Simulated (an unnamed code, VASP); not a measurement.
# What PBE and r²SCAN cost for NaFeO3

The system is a crystal of composition NaFeO3. A run at the r²SCAN level (5 atoms, 9×9×9 k mesh) finished in 3.6 min in VASP, with 1 MPI rank on an Intel Xeon.

Starting cell: 5 atoms, space group P4mm, edges of 3.779, 3.779 and 3.826 Å, angles of 90°, 10.93 Å³ per atom. Relaxation of cell and atoms, run with the unnamed code. Further output: populations. Settings: plane waves to 420 eV with PAW; a 4×4×4 k mesh; spin-polarised; PBE. Result: relaxed volume 11.62 Å³/atom, no gap, net moment 3.00 μB.

Another cell: 5 atoms, space group P4mm, edges of 3.669, 3.669 and 3.795 Å, angles of 90°, 10.22 Å³ per atom. Single point with forces, stress and fields on a grid, computed with VASP 6.6.1. Settings: plane waves to 660 eV with PAW (Fe, Na_pv, O); a 9×9×9 k mesh; no spin polarisation. r²SCAN took 3.6 min with 1 MPI rank on an Intel Xeon. Result: no gap, pressure −4.1 GPa, largest force 0.535 eV/Å.

The forces show that the atoms are well away from equilibrium. The time of r²SCAN includes a first step with PBE, which took 60 s.

Each step of the r²SCAN run was launched with `mpirun -np 1 vasp_std > vasp.out`.

Times are wall-clock times, each measured once on a shared host, where other jobs can slow it. Results belong to these settings; their convergence is not shown here.
